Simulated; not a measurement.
# Timings for C5H8F: HF and r²SCAN

C5H8F (SMILES C=C(F)[CH+]CC) has 14 atoms, and is taken here with a charge of +1 and with spin multiplicity 1. A run at the r²SCAN-D4/def2-SVP level (124 basis functions) needed 0.99 s, on 2 threads of an Intel Xeon 6975P-C (Granite Rapids). Every run below took under ten seconds.

Neighbour distances: C–F 1.33 Å, C–C 1.35 to 1.57 Å, C–H 1.08 to 1.09 Å. Single points, run with an electronic-structure code. Each run used 2 threads of an Intel Xeon 6975P-C (Granite Rapids).

| Method | Basis | Energy (hartree) | Wall time | Notes |
| --- | --- | --- | --- | --- |
| r²SCAN-D4 | def2-SVP (124 functions) | −294.46160 | 0.99 s | no search from other starts |
| HF | STO-3G (38 functions) | −289.42843 | 0.14 s |  |

No ratio is drawn from the two times, since the runs differ in settings.

The r²SCAN-D4/def2-SVP run was launched with `dft run input.yaml --threads 2 --pin off --max-ram 4350MiB --events-out events.jsonl --progress --plain --runs-dir runs`.

Each time is the wall time of a single run on a shared host, where other jobs can slow it. The times of the program are those of a development build of December 2026. Unless noted, its times include a search for a lower state from other starts. The results hold for the settings shown, and need not be converged.
